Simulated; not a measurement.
How long does RPA@PBE take for Ir3?

Ir3 has 3 atoms, and is taken here with a charge of −1 and with spin multiplicity 5, which need not be its ground state. A run at the RPA@PBE/def2-TZVPD level (129 basis functions) finished in 6.0 s, on 4 threads of an Arm Neoverse V2, building on an earlier run. Every run below took under a minute.

Neighbour distances: Ir–Ir 2.35 to 2.47 Å. Single points, computed with an electronic-structure code. Settings: def2-TZVPD (129 functions); unrestricted; no search from other starts; core potential; started from an earlier run. Hardware for each run: 4 threads of an Arm Neoverse V2.

Method        Energy (hartree)  Correlation energy (hartree)  Wall time  Notes
BLYP-D4       −313.03484        –                             7.5 s
PBE-D4        −313.20385        –                             3.3 s
r²SCAN-D4     −313.18460        –                             7.0 s
HF            −310.32197        –                             12 s
CAM-B3LYP-D4  −312.81092        –                             12 s
LC-ωPBE       −312.96838        –                             12 s
ωB97M-V       −312.66741        –                             56 s
RPA@PBE       −311.98934        −1.85352                      6.0 s      no frozen orbitals

No ratio to PBE-D4 is drawn for the higher levels, because of a start from an earlier run. The highest filled level lies above zero in at least one run, where the extra charge is then held only by the finite basis. ⟨S²⟩ of the unrestricted determinant reaches 7.86, against 6.00 for a pure spin state.

The RPA@PBE run was launched with:
    dft run in.yaml --threads 4 --pin off --events-out ev --progress --plain --max-ram 3916MiB

Times are wall-clock times, each measured once on a shared host, where other jobs can slow it. The times of the program are those of a development build of December 2026. Results belong to these settings; their convergence is not shown here.
